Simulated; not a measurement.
What PBE and CCSDTQ cost for CH2Ga

CH2Ga has 4 atoms, and is taken here as neutral and with spin multiplicity 4, which need not be its ground state. A run at the CCSDTQ/cc-pVDZ level (51 basis functions) took 33 s, on one NVIDIA H100 GPU and 2 threads of an AMD EPYC 7R13 (Zen 3). Every run below took under a minute.

Neighbour distances: Ga–C 1.98 Å, C–H 1.09 Å. Single points, computed with an electronic-structure code.

Method    Basis                    Energy (hartree)  Correlation energy (hartree)  Dipole (D)  Wall time  Hardware                                            Notes
PBE       cc-pVTZ (101 functions)  −1963.69529       –                             –           6.5 s      1 × NVIDIA H100 + 2 threads, AMD EPYC 7R13 (Zen 3)  unrestricted
revPBE    cc-pVTZ (101 functions)  −1963.89780       –                             –           7.5 s      1 × NVIDIA H100 + 2 threads, AMD EPYC 7R13 (Zen 3)  unrestricted
r²SCAN    cc-pVTZ (101 functions)  −1964.01360       –                             1.00        8.5 s      1 × NVIDIA H100 + 2 threads, AMD EPYC 7R13 (Zen 3)  unrestricted; also forces
HF        cc-pVTZ (101 functions)  −1962.21719       –                             –           4.0 s      1 thread, AMD EPYC 7R13 (Zen 3)                     unrestricted
B3LYP     cc-pVTZ (101 functions)  −1964.09756       –                             –           8.5 s      1 × NVIDIA H100 + 2 threads, AMD EPYC 7R13 (Zen 3)  unrestricted
PBE0      cc-pVTZ (101 functions)  −1963.74413       –                             1.02        6.5 s      1 × NVIDIA H100 + 2 threads, AMD EPYC 7R13 (Zen 3)  unrestricted; also forces
ωB97M-V   cc-pVTZ (101 functions)  −1963.91362       –                             0.97        12 s       1 × NVIDIA H100 + 2 threads, AMD EPYC 7R13 (Zen 3)  unrestricted; also forces
B2PLYP    cc-pVTZ (101 functions)  −1963.59270       –                             –           8.5 s      1 × NVIDIA H100 + 2 threads, AMD EPYC 7R13 (Zen 3)  15 frozen orbitals; unrestricted
RPA@PBE   cc-pVTZ (101 functions)  −1962.54123       −0.35594                      –           7.5 s      1 × NVIDIA H100 + 2 threads, AMD EPYC 7R13 (Zen 3)  15 frozen orbitals; unrestricted
CCSD(T)   cc-pVTZ (101 functions)  −1962.42463       −0.20741                      –           19 s       1 × NVIDIA H100 + 2 threads, AMD EPYC 7R13 (Zen 3)  15 frozen orbitals; unrestricted; also forces
CCSDT(Q)  cc-pVTZ (101 functions)  −1962.42589       −0.20867                      –           23 s       1 × NVIDIA H100 + 2 threads, AMD EPYC 7R13 (Zen 3)  15 frozen orbitals; unrestricted
CCSDTQ    cc-pVDZ (51 functions)   −1962.30866       −0.18097                      –           33 s       1 × NVIDIA H100 + 2 threads, AMD EPYC 7R13 (Zen 3)  15 frozen orbitals; restricted open-shell

No ratio to PBE/cc-pVTZ is drawn for the higher levels, because of different settings or searches for a lower state. CCSDT(Q)/cc-pVTZ lies 1.26 millihartree below CCSD(T)/cc-pVTZ.

The CCSDTQ/cc-pVDZ run was launched with:
    dft run in.yaml --threads 2 --pin off --events-out ev --progress --plain --max-ram 24576MiB --backend cuda --devices 0, --max-vram 18GiB

Times are wall-clock times, each measured once on a shared host, where other jobs can slow it. Other jobs may have used the GPU too. The program was a development build of December 2026, and later builds may differ in speed. Unless noted, its times include a search for a lower state from other starts. Results belong to these settings; their convergence is not shown here.
